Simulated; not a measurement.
# Timings for CH2Br: PBE, CCSD(T) and more

CH2Br has 4 atoms, and is taken here with a charge of +1 and with spin multiplicity 1. A run at the CCSD(T)/def2-TZVPP level (107 basis functions) finished in 4.1 s, on 2 threads of an Arm Neoverse V2. Every run below took under ten seconds.

Neighbour distances: C–Br 1.82 Å, Br–H 1.52 Å. Single points, run with an electronic-structure code. Settings: def2-TZVPP (107 functions). Each run used 2 threads of an Arm Neoverse V2.
- PBE-D4: 1.6 s; energy −2612.38049 hartree
- r²SCAN-D4: 1.5 s; energy −2612.76619 hartree
- B3LYP-D4: 0.70 s; energy −2612.83775 hartree
- PBE0-D4: 0.70 s; energy −2612.45555 hartree, HOMO–LUMO gap 3.39 eV
- ωB97M-V: 2.6 s; energy −2612.63189 hartree
- CCSD(T) (10 frozen orbitals): 4.1 s; energy −2611.27266 hartree, correlation energy −0.48395 hartree

On like hardware and at like settings, r²SCAN-D4 took about as long as PBE-D4, ωB97M-V about 1.7 times as long and CCSD(T) about 2.7 times as long. No ratio to PBE-D4 is drawn for B3LYP-D4 or PBE0-D4, because of a very short run.

The CCSD(T) run was launched with `dft run in.yaml --threads 2 --pin off --events-out ev --progress --plain --max-ram 4352MiB`.

Each time is the wall time of a single run on a shared host, where other jobs can slow it. The times of the program are those of a development build of December 2026. Unless noted, its times include a search for a lower state from other starts. The results hold for the settings shown, and need not be converged.
